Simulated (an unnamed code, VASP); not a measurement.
# The cost of calculations on Sc2CCl2

The system is a slab of composition Sc2CCl2. A run at the HSE06 level (5 atoms, 6×6×1 k mesh) finished in 64 s in the unnamed code, on 4 threads of an Arm Neoverse V2.

Cell: 5 atoms, edges of 3.438, 3.438 and 35.404 Å, angles of 90°, 90° and 120°. Single points with forces and stress, computed with the unnamed code. Settings: no spin polarisation.

| Method | Basis | k mesh | Gap (eV) | Largest force (eV/Å) | Wall time | Hardware | Notes |
| --- | --- | --- | --- | --- | --- | --- | --- |
| PBE | PAW, 420 eV | 12×12×1 | 0.89 | 0.084 | 6.1 s | 4 threads, Arm Neoverse V1 | also bands on a path and fields on a grid |
| PBEsol | PAW, 420 eV | 6×6×1 | 0.82 | 0.181 | 1.9 s | 4 threads, Arm Neoverse V2 | also fields on a grid |
| r²SCAN | PAW, 500 eV | 12×12×1 | 1.18 | 0.001 | 11 s | 4 threads, Arm Neoverse V1 | also bands on a path |
| HSE06 | PAW, 420 eV | 6×6×1 | 1.71 | 0.166 | 64 s | 4 threads, Arm Neoverse V2 | also fields on a grid |
| PBE0 | PAW, 420 eV | 6×6×1 | 2.41 | 0.183 | 2.4 min | 4 threads, Arm Neoverse V1 | also bands on a path |

At the same numerical settings on the same kind of machine, HSE06 took about 33 times as long as PBEsol. No ratio to PBEsol is drawn for r²SCAN or PBE0, since the runs differ in hardware and settings. From PBEsol to HSE06 the gap goes from 0.82 to 1.71 eV.

The cell is the same as above. Single points with forces and stress, run with VASP 6.6.1. Settings: no spin polarisation.

| Method | Basis | k mesh | Gap (eV) | Largest force (eV/Å) | Hardware | Notes |
| --- | --- | --- | --- | --- | --- | --- |
| PBE | PAW (C, Cl, Sc_sv), 520 eV | 12×12×1 | 0.88 | 0.111 | 1 MPI rank, Intel Xeon |  |
| r²SCAN | PAW (C, Cl, Sc_sv), 580 eV | 12×12×1 | 1.19 | 0.040 | 1 MPI rank, Intel Xeon | also fields on a grid |
| HSE06 | PAW (C, Cl, Sc_sv), 520 eV | 6×6×1 | 1.70 | 0.144 | 4 MPI ranks, Intel Xeon Platinum 8259CL (Cascade Lake) |  |

Another structure of this composition, at the start: 5 atoms, edges of 3.446, 3.446 and 33.200 Å, angles of 90°, 90° and 120°. Relaxations of the atoms and part of the cell, computed with the unnamed code. Settings: a 12×12×1 k mesh; no spin polarisation. Each run used 4 threads of an Arm Neoverse V1.

| Method | Basis | Gap (eV) | Wall time |
| --- | --- | --- | --- |
| LDA | PAW, 420 eV | 0.70 | 16 s |
| r²SCAN | PAW, 500 eV | 1.18 | 45 s |

No cost ratio is given, since the runs differ in settings.

The HSE06 (unnamed code) run was launched with `dft run input.yaml --threads 4 --pin off --max-ram 4608MiB --backend cpu --events-out ev --progress --plain --runs-dir out`.

Times are wall-clock times, each measured once on a host shared with other jobs, which makes it rough. The unnamed code was a development build of December 2026, and later builds may differ in speed. Gaps lie between the cell's highest filled and lowest empty level on the k mesh. The results hold for the settings shown, and need not be converged.
